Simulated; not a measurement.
# Si3Se3F6 at 3 levels of theory: results, times and hardware

Si3Se3F6 has 12 atoms, and is taken here with a charge of +1 and with spin multiplicity 2. A run at the PBE0-D4/def2-TZVP level (441 basis functions) finished in 11 s, on one NVIDIA H100 GPU and 2 threads of an AMD EPYC 7R13 (Zen 3).

Neighbour distances: Si–Se 2.28 Å, Si–F 1.62 Å. Single points, computed with an electronic-structure code. Settings: def2-TZVP (441 functions); unrestricted; no search from other starts; density fitting. Hardware for each run: one NVIDIA H100 GPU and 2 threads of an AMD EPYC 7R13 (Zen 3).

| Method | Energy (hartree) | Wall time | Notes |
| --- | --- | --- | --- |
| PBE-D4 | −8670.71405 | 7.0 s | started from an earlier run |
| PBE0-D4 | −8670.99256 | 11 s |  |
| r²SCAN0-D4 | −8672.29668 | 7.5 s | started from an earlier run |

No ratio to PBE-D4 is drawn for PBE0-D4 or r²SCAN0-D4, because of different settings or a start from an earlier run.

The PBE0-D4 run was launched with `dft run in.yaml --threads 2 --pin off --events-out ev --progress --plain --max-ram 32768MiB --backend cuda --devices 0, --max-vram 18GiB`.

Each time is the wall time of a single run on a host shared with other jobs, which makes it rough. Other jobs may have used the GPU too. The program was a development build of December 2026, and later builds may differ in speed. Results belong to these settings; their convergence is not shown here.
